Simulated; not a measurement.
# What PBE and MP2 cost for NH3F

NH3F (SMILES F.[NH2]) has 5 atoms, and is taken here as neutral and with spin multiplicity 2. A geometry optimisation at the MP2/def2-TZVPP level (104 basis functions) needed 5.1 s, on 2 threads of an Intel Xeon 6975P-C (Granite Rapids).

Neighbour distances at the start: F–H 0.94 Å, N–H 1.02 Å. No bond of normal length joins HF and NH2, which come within 1.72 Å. Geometry optimisations, computed with an electronic-structure code. Settings: def2-TZVPP (104 functions); unrestricted. Each one ran with 2 threads of an Intel Xeon 6975P-C (Granite Rapids).

| Method | Energy (hartree) | Correlation energy (hartree) | Dipole (D) | Wall time | Notes |
| --- | --- | --- | --- | --- | --- |
| PBE-D4 | −156.24335 | – | 4.77 | 3.5 s |  |
| r²SCAN-D4 | −156.33647 | – | 4.81 | 6.1 s |  |
| B3LYP-D4 | −156.41717 | – | 4.78 | 4.0 s |  |
| B2PLYP | −156.31146 | – | – | 11 s | 2 frozen orbitals |
| MP2 | −156.12457 | −0.45759 | – | 5.1 s | 2 frozen orbitals |

No ratio to PBE-D4 is drawn for the higher levels, because of different settings or possibly different numbers of steps.

Another geometry was used too. Neighbour distances: F–H 0.95 Å, N–H 1.02 Å. No bond of normal length joins HF and NH2, which come within 1.70 Å. Single points, computed with an electronic-structure code. Settings: def2-TZVPPD; unrestricted. Each one ran with 4 threads of an Arm Neoverse N1.

| Method | Energy (hartree) | Correlation energy (hartree) | Wall time | Notes |
| --- | --- | --- | --- | --- |
| PBE-D4 | −156.24732 | – | 1.0 s |  |
| CCSD(T) | −156.16176 | −0.49419 | 20 s | 2 frozen orbitals |

No ratio is drawn from the two times, since the runs differ in settings.

The MP2/def2-TZVPP run was launched with `dft run input.yaml --threads 2 --pin off --max-ram 5120MiB --backend cpu --events-out ev --progress --plain --runs-dir out`.

Each time is the wall time of a single run on a shared host, where other jobs can slow it. The program was a development build of December 2026, and later builds may differ in speed. Unless noted, its times include a search for a lower state from other starts. Results belong to these settings; their convergence is not shown here.
